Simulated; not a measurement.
C6H11AuN2O: results and run times by method

C6H11AuN2O (SMILES C[O][Au-][c+]1n(C)ccn1C) has 21 atoms, and is taken here as neutral and with spin multiplicity 1. A run at the CCSD(T)/def2-TZVPP level (489 basis functions) took 1.7 min, on one NVIDIA H100 GPU and 4 threads of an AMD EPYC 7R13 (Zen 3).

Neighbour distances include: Au–O 1.97 Å, Au–C 1.97 Å, C–O 1.39 Å, C–N 1.35 to 1.44 Å. Single points, run with an electronic-structure code. Settings: core potential. Each run used one NVIDIA H100 GPU and 4 threads of an AMD EPYC 7R13 (Zen 3).

Method     Basis                       Energy (hartree)  Correlation energy (hartree)  HOMO–LUMO gap (eV)  Dipole (D)  Wall time  Notes
LDA        def2-TZVPP (489 functions)  −552.12970        –                             2.92                –           2.7 s
BLYP-D4    def2-TZVPP (489 functions)  −555.76648        –                             2.95                –           3.1 s
B97M-V     def2-TZVPP (489 functions)  −555.84541        –                             3.36                –           4.6 s
r²SCAN-D4  def2-TZVPP (489 functions)  −555.72904        –                             3.34                8.50        4.2 s      also forces
HSE06-D4   def2-TZVPP (489 functions)  −555.39563        –                             4.29                –           3.9 s
PBE0-D4    def2-TZVPP (489 functions)  −555.41976        –                             5.05                –           3.4 s
ωB97X-V    def2-TZVPP (489 functions)  −555.73465        –                             9.23                –           4.8 s
B2PLYP     def2-TZVPP (489 functions)  −555.40994        –                             –                   –           4.4 s      9 frozen orbitals
MP2        def2-QZVPP (931 functions)  −554.81666        −2.49335                      –                   –           8.5 s      9 frozen orbitals
RPA@PBE    def2-TZVPP (489 functions)  −555.62673        −3.44721                      –                   –           7.0 s      9 frozen orbitals
CCSD(T)    def2-TZVPP (489 functions)  −554.69529        −2.39223                      –                   –           1.7 min    9 frozen orbitals

No ratio to LDA/def2-TZVPP is drawn for the higher levels, because of different settings or a GPU on a shared host. A busy host probably lengthened the run of RPA@PBE/def2-TZVPP.

The CCSD(T)/def2-TZVPP run was launched with:
    dft run in.yaml --threads 4 --pin off --events-out ev --progress --plain --max-ram 46080MiB --backend cuda --devices 0, --max-vram 37GiB

Times are wall-clock times, each measured once on a host shared with other jobs, which makes it rough. Other jobs may have used the GPU too. The program was a development build of December 2026, and later builds may differ in speed. Unless noted, its times include a search for a lower state from other starts. Results belong to these settings; their convergence is not shown here.
